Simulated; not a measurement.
# CdH4O2Cl2 at 11 levels of theory: results, times and hardware

CdH4O2Cl2 has 9 atoms, and is taken here as neutral and with spin multiplicity 1. A run at the CCSD(T)/def2-SVP level (115 basis functions) needed 17 s, on 4 threads of an Arm Neoverse V1, building on an earlier run. Every run below took under a minute.

Neighbour distances: Cd–Cl 2.36 Å, Cd–O 2.39 Å, O–H 0.96 to 0.97 Å. Single points, run with an electronic-structure code. Settings: no search from other starts. Each run used 4 threads of an Arm Neoverse V1.

| Method | Basis | Energy (hartree) | Correlation energy (hartree) | HOMO–LUMO gap (eV) | Dipole (D) | Wall time | Notes |
| --- | --- | --- | --- | --- | --- | --- | --- |
| BLYP-D4 | def2-TZVP (200 functions) | −1241.17647 | – | 4.54 | – | 2.1 s | core potential; started from an earlier run |
| PBE-D4 | def2-TZVP (200 functions) | −1240.71187 | – | 4.67 | – | 1.8 s | core potential; started from an earlier run |
| r²SCAN-D4 | def2-TZVP (200 functions) | −1241.17181 | – | 5.30 | 2.10 | 4.8 s | core potential; started from an earlier run; also forces |
| HF | STO-3G (59 functions) | −6470.97505 | – | 16.20 | – | 0.35 s |  |
| B3LYP-D4 | def2-TZVP (200 functions) | −1241.34513 | – | 6.33 | – | 3.0 s | core potential; started from an earlier run |
| HSE06-D4 | def2-TZVP (200 functions) | −1240.75566 | – | 6.17 | – | 3.1 s | core potential; started from an earlier run |
| PBE0-D4 | def2-TZVP (200 functions) | −1240.77945 | – | 6.94 | – | 2.9 s | core potential; started from an earlier run |
| PBE-QIDH | def2-TZVP (200 functions) | −1240.46837 | – | – | – | 5.0 s | 12 frozen orbitals; core potential; started from an earlier run |
| MP2 | def2-TZVP (200 functions) | −1239.52962 | −1.38134 | – | – | 2.5 s | 12 frozen orbitals; core potential; started from an earlier run |
| RPA@PBE | def2-TZVP (200 functions) | −1240.11692 | −2.04125 | – | – | 5.0 s | 12 frozen orbitals; core potential; started from an earlier run |
| CCSD(T) | def2-SVP (115 functions) | −1238.69660 | −1.08268 | – | – | 17 s | 12 frozen orbitals; core potential; started from an earlier run |

No ratio to PBE-D4/def2-TZVP is drawn for the higher levels, because of different settings or a start from an earlier run.

The CCSD(T)/def2-SVP run was launched with `dft run in.yaml --threads 4 --pin off --events-out ev --progress --plain --max-ram 3916MiB`.

Times are wall-clock times, each measured once on a shared host, where other jobs can slow it. The times of the program are those of a development build of December 2026. Results belong to these settings; their convergence is not shown here.
